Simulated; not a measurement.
# The cost of calculations on C2H4Si2

C2H4Si2 (SMILES C#C[Si][SiH3]) has 8 atoms, and is taken here as neutral and with spin multiplicity 1. A run at the r²SCAN-D4/def2-SVP level (84 basis functions) finished in 2.1 s, on 2 threads of an Intel Xeon at 2.5 GHz (Skylake/Cascade Lake). Every run below took under ten seconds.

Neighbour distances include: Si–Si 2.29 Å, Si–C 1.86 Å, C–C 1.21 Å, Si–H 1.47 to 1.48 Å. Single points, run with an electronic-structure code. Each run used 2 threads of an Intel Xeon at 2.5 GHz (Skylake/Cascade Lake).

| Method | Basis | Energy (hartree) | Wall time | Notes |
| --- | --- | --- | --- | --- |
| r²SCAN-D4 | def2-SVP (84 functions) | −657.11872 | 2.1 s | no search from other starts |
| HF | STO-3G (32 functions) | −648.20305 | 0.39 s |  |

No cost ratio is given, since the runs differ in settings.

The r²SCAN-D4/def2-SVP run was launched with `dft run input.yaml --threads 2 --pin off --max-ram 4350MiB --events-out events.jsonl --progress --plain --runs-dir runs`.

Times are wall-clock times, each measured once on a host shared with other jobs, which makes it rough. The program was a development build of December 2026, and later builds may differ in speed. Unless noted, its times include a search for a lower state from other starts. Results belong to these settings; their convergence is not shown here.
